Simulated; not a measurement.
How long does r²SCAN take for ScCl3?

The system is a crystal of composition ScCl3. A relaxation of cell and atoms at the r²SCAN+rVV10 level (8 atoms, 8×8×2 k mesh) took 2.0 min, on 4 threads of an Arm Neoverse V1. Every run below took under five minutes.

Starting cell: 8 atoms, space group Cmcm, edges of 6.409, 6.409 and 9.926 Å, angles of 90°, 90° and 150°, 25.45 Å³ per atom. Relaxation of cell and atoms, run with an electronic-structure code. Further output: fields on a grid. Settings: plane waves to 500 eV with PAW; an 8×8×2 k mesh; no spin polarisation. r²SCAN+rVV10 took 2.0 min on 4 threads of an Arm Neoverse V1. Result: relaxed volume 23.52 Å³/atom, gap 3.22 eV.

Starting cell: 8 atoms, space group Cmcm, edges of 6.563, 6.563 and 8.787 Å, angles of 90°, 90° and 145.1°, 27.05 Å³ per atom. Relaxation of cell and atoms, run with an electronic-structure code. Further output: fields on a grid. Settings: plane waves to 420 eV with PAW; a 6×6×4 k mesh; no spin polarisation. PBEsol took 1.9 min on 4 threads of an Arm Neoverse V1. Result: relaxed volume 25.45 Å³/atom, gap 2.94 eV.

The r²SCAN+rVV10 run was launched with:
    dft run input.yaml --threads 4 --pin off --max-ram 4608MiB --backend cpu --events-out ev --progress --plain --runs-dir out

Each time is the wall time of a single run on a host shared with other jobs, which makes it rough. The program was a development build of December 2026, and later builds may differ in speed. Gaps are read on the k mesh, which can miss the band edges. Results belong to these settings; their convergence is not shown here.
